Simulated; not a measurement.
# C4H7BN2Si at 2 levels of theory: results, times and hardware

C4H7BN2Si (SMILES Bc1cnc([SiH3])nc1) has 15 atoms, and is taken here as neutral and with spin multiplicity 3, which need not be its ground state. A run at the PBE0/def2-SVPD level (220 basis functions) took 33 s, on 2 threads of an Intel Xeon 6975P-C (Granite Rapids).

Neighbour distances include: Si–C 1.91 Å, C–N 1.33 to 1.35 Å, C–C 1.41 Å, B–C 1.54 Å. Single point, computed with an electronic-structure code. Settings: def2-SVPD (220 functions); unrestricted. PBE0 took 33 s on 2 threads of an Intel Xeon 6975P-C (Granite Rapids). Result: energy −579.56740 hartree.

Another geometry was used too. Neighbour distances include: Si–C 1.89 Å, C–N 1.32 to 1.33 Å, C–C 1.40 Å, B–C 1.54 Å. Single point, run with an electronic-structure code. Settings: def2-SVP (151 functions); unrestricted; no search from other starts. r²SCAN-D4 took 5.1 s on 2 threads of an Intel Xeon 6975P-C (Granite Rapids). Result: energy −579.83692 hartree.

The PBE0/def2-SVPD run was launched with `dft run input.yaml --threads 2 --pin off --max-ram 5220MiB --events-out events.jsonl --progress --plain --runs-dir runs`.

Times are wall-clock times, each measured once on a shared host, where other jobs can slow it. The times of the program are those of a development build of December 2026. Unless noted, its times include a search for a lower state from other starts. The results hold for the settings shown, and need not be converged.
